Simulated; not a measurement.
What LDA and CCSD(T) cost for CH2BClFN

CH2BClFN (SMILES C=NB(F)Cl) has 7 atoms, and is taken here as neutral and with spin multiplicity 1. A run at the CCSD(T)/def2-TZVPP level (194 basis functions) needed 78 s, on 2 threads of an Arm Neoverse V2.

Neighbour distances include: B–Cl 1.76 Å, B–F 1.33 Å, C–N 1.24 Å, B–N 1.38 Å. Single points, computed with an electronic-structure code. Hardware for each run: 2 threads of an Arm Neoverse V2.

Method     Basis                       Energy (hartree)  Correlation energy (hartree)  HOMO–LUMO gap (eV)  Dipole (D)  Wall time  Notes
LDA        def2-TZVPP (194 functions)  −675.96524        –                             3.74                –           1.1 s
revPBE-D4  def2-TZVPP (194 functions)  −679.02635        –                             3.93                –           1.9 s
B97M-V     def2-TZVPP (194 functions)  −679.01349        –                             4.61                –           9.0 s
r²SCAN-D4  def2-TZVPP (194 functions)  −679.02456        –                             4.38                3.04        4.8 s      also forces
HSE06-D4   def2-TZVPP (194 functions)  −678.75709        –                             5.59                –           2.9 s
LC-ωPBE    def2-TZVPP (194 functions)  −678.89339        –                             11.57               –           2.4 s
PBE0-D4    def2-TZVPP (194 functions)  −678.77544        –                             6.38                –           2.5 s
B2PLYP     def2-TZVPP (194 functions)  −678.88434        –                             –                   –           4.9 s      9 frozen orbitals
MP2        def2-QZVPP (358 functions)  −678.29795        −0.95553                      –                   –           16 s       9 frozen orbitals
RPA@PBE    def2-TZVPP (194 functions)  −678.65364        −1.39041                      –                   –           4.6 s      9 frozen orbitals
CCSD(T)    def2-TZVPP (194 functions)  −678.26790        −0.94783                      –                   –           78 s       9 frozen orbitals

At the same numerical settings on the same kind of machine, B2PLYP/def2-TZVPP took about 4.7 times as long as LDA/def2-TZVPP, RPA@PBE/def2-TZVPP about 4.3 times and CCSD(T)/def2-TZVPP about 74 times. No ratio to LDA/def2-TZVPP is drawn for r²SCAN-D4/def2-TZVPP or MP2/def2-QZVPP, since the runs differ in settings.

The CCSD(T)/def2-TZVPP run was launched with:
    dft run in.yaml --threads 2 --pin off --events-out ev --progress --plain --max-ram 4352MiB

Each time is the wall time of a single run on a shared host, where other jobs can slow it. The program was a development build of December 2026, and later builds may differ in speed. Unless noted, its times include a search for a lower state from other starts. The results hold for the settings shown, and need not be converged.
